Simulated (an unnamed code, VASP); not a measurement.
# What HSE06 cost for C63O

The system is a supercell of composition C63O. A run at the HSE06 level (64 atoms, 1×1×1 shifted k mesh) took 27 s in the unnamed code, on one NVIDIA H100 GPU and 2 threads of an AMD EPYC 7R13 (Zen 3).

Cell: 64 atoms, edges of 7.108 Å, angles of 90°, 5.61 Å³ per atom. Single point with forces, populations and analysis of states, computed with the unnamed code. Settings: plane waves to 420 eV with PAW; a 1×1×1 shifted k mesh; no spin polarisation; symmetry off. HSE06 took 27 s on one NVIDIA H100 GPU and 2 threads of an AMD EPYC 7R13 (Zen 3). Result: gap 1.46 eV, largest force 0.765 eV/Å.

At one k point in this cell, the results of HSE06 may be off. The forces show that the atoms are well away from equilibrium.

The cell is the same as above. Single point with forces, stress and fields on a grid, computed with VASP 6.6.1. Settings: plane waves to 520 eV with PAW (C, O); a 1×1×1 shifted k mesh; no spin polarisation; symmetry off. PBEsol result: gap 0.53 eV, pressure 6.0 GPa, largest force 0.570 eV/Å.

The forces show that the atoms are well away from equilibrium.

The HSE06 run was launched with `dft run in.yaml --threads 2 --pin off --max-ram 20900MiB --runs-dir r --events-out ev --progress --plain --backend cuda --devices 0, --max-vram 18GiB`.

Times are wall-clock times, each measured once on a shared host, where other jobs can slow it. Other jobs may have used the GPU too. The unnamed code was a development build of December 2026, and later builds may differ in speed. Gaps lie between the cell's highest filled and lowest empty level on the k mesh. The 1×1×1 mesh is coarse, and a denser one would cost more. Results belong to these settings; their convergence is not shown here.
